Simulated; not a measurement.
What PBE and CCSD(T) cost for BSiNH4

BSiNH4 (SMILES B1N[SiH2]1) has 7 atoms, and is taken here as neutral and with spin multiplicity 1. A run at the CCSD(T)/def2-TZVPP level (160 basis functions) finished in 13 s, on 2 threads of an Arm Neoverse V1.

Neighbour distances include: Si–N 1.76 Å, B–Si 1.93 Å, B–N 1.38 Å, Si–H 1.49 Å. Single points, run with an electronic-structure code. Each one ran with 2 threads of an Arm Neoverse V1.

Method     Basis                       Energy (hartree)  Correlation energy (hartree)  HOMO–LUMO gap (eV)  Wall time  Notes
PBE-D4     def2-TZVPP (160 functions)  −371.27402        –                             –                   1.3 s
revPBE-D4  def2-TZVPP (160 functions)  −371.46147        –                             4.71                1.4 s
B97M-V     def2-TZVPP (160 functions)  −371.46108        –                             5.22                7.0 s
r²SCAN-D4  def2-TZVPP (160 functions)  −371.45698        –                             –                   2.9 s
HSE06-D4   def2-TZVPP (160 functions)  −371.29951        –                             5.97                1.9 s
PBE0-D4    def2-TZVPP (160 functions)  −371.31122        –                             6.75                1.8 s
ωB97M-V    def2-TZVPP (160 functions)  −371.47302        –                             –                   6.0 s
B2PLYP     def2-TZVPP (160 functions)  −371.34030        –                             –                   2.9 s      7 frozen orbitals
MP2        def2-QZVPP (304 functions)  −370.89808        −0.45756                      –                   8.5 s      7 frozen orbitals
RPA@PBE    def2-TZVPP (160 functions)  −371.13680        −0.74418                      –                   2.9 s      7 frozen orbitals
CCSD(T)    def2-TZVPP (160 functions)  −370.90575        −0.47824                      –                   13 s       7 frozen orbitals

At the same numerical settings on the same kind of machine, B2PLYP/def2-TZVPP took about 2.2 times as long as PBE-D4/def2-TZVPP, RPA@PBE/def2-TZVPP about 2.2 times and CCSD(T)/def2-TZVPP about 10 times. No ratio to PBE-D4/def2-TZVPP is drawn for MP2/def2-QZVPP, since the runs differ in settings.

The CCSD(T)/def2-TZVPP run was launched with:
    dft run in.yaml --threads 2 --pin off --events-out ev --progress --plain --max-ram 4352MiB

Times are wall-clock times, each measured once on a shared host, where other jobs can slow it. The program was a development build of December 2026, and later builds may differ in speed. Unless noted, its times include a search for a lower state from other starts. Results belong to these settings; their convergence is not shown here.
